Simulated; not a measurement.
# The cost of calculations on C2HInLiO

C2HInLiO has 6 atoms, and is taken here as neutral and with spin multiplicity 2. A run at the r²SCAN-D4/def2-SVP level (82 basis functions) finished in 8.4 s, on 1 thread of an Intel Xeon at 2.5 GHz (Skylake/Cascade Lake). Every run below took under a minute.

Neighbour distances include: In–O 2.31 Å, In–C 2.40 to 2.63 Å, C–O 1.37 Å, C–C 1.30 Å. Single points, run with an electronic-structure code. Settings: unrestricted. Hardware for each run: 1 thread of an Intel Xeon at 2.5 GHz (Skylake/Cascade Lake).
- r²SCAN-D4 (def2-SVP, 82 functions; no search from other starts; core potential): 8.4 s; energy −349.52205 hartree
- HF (STO-3G, 48 functions): 18 s; energy −5839.36610 hartree

No cost ratio is given, since the runs differ in settings. ⟨S²⟩ of the unrestricted determinant reaches 1.12, against 0.75 for a pure spin state.

The r²SCAN-D4/def2-SVP run was launched with `dft run input.yaml --threads 1 --pin off --max-ram 2610MiB --events-out events.jsonl --progress --plain --runs-dir runs`.

Each time is the wall time of a single run on a host shared with other jobs, which makes it rough. The times of the program are those of a development build of December 2026. Unless noted, its times include a search for a lower state from other starts. The results hold for the settings shown, and need not be converged.
